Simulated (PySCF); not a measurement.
# How long does PBE0 take for C2H12Ge2OSi?

C2H12Ge2OSi (SMILES C[CH]([SiH3])[GeH2][O][GeH3]) has 18 atoms, and is taken here as neutral and with spin multiplicity 1. An NMR calculation at the PBE0/pcSseg-1 level (217 basis functions) needed 88 s in PySCF, on 1 thread of an Arm Neoverse N1. Every run below took under five minutes.

Neighbour distances include: Ge–O 1.78 Å, Ge–C 1.96 Å, Si–C 1.89 Å, C–C 1.53 Å. NMR calculations, run with PySCF 2.14.0 (with in-house routines). Settings: pcSseg-1 (217 functions); density fitting. Each run used 1 thread of an Arm Neoverse N1.
- CAM-B3LYP: 1.8 min; mean C shielding 175.0 ppm, mean H shielding 27.94 ppm, HOMO–LUMO gap 10.16 eV
- PBE0 (also field gradients): 88 s; mean C shielding 176.6 ppm, mean H shielding 27.82 ppm, HOMO–LUMO gap 7.78 eV

No cost ratio is given, since the runs differ in settings.

Each time is the wall time of a single run on a host shared with other jobs, which makes it rough. Results belong to these settings; their convergence is not shown here.
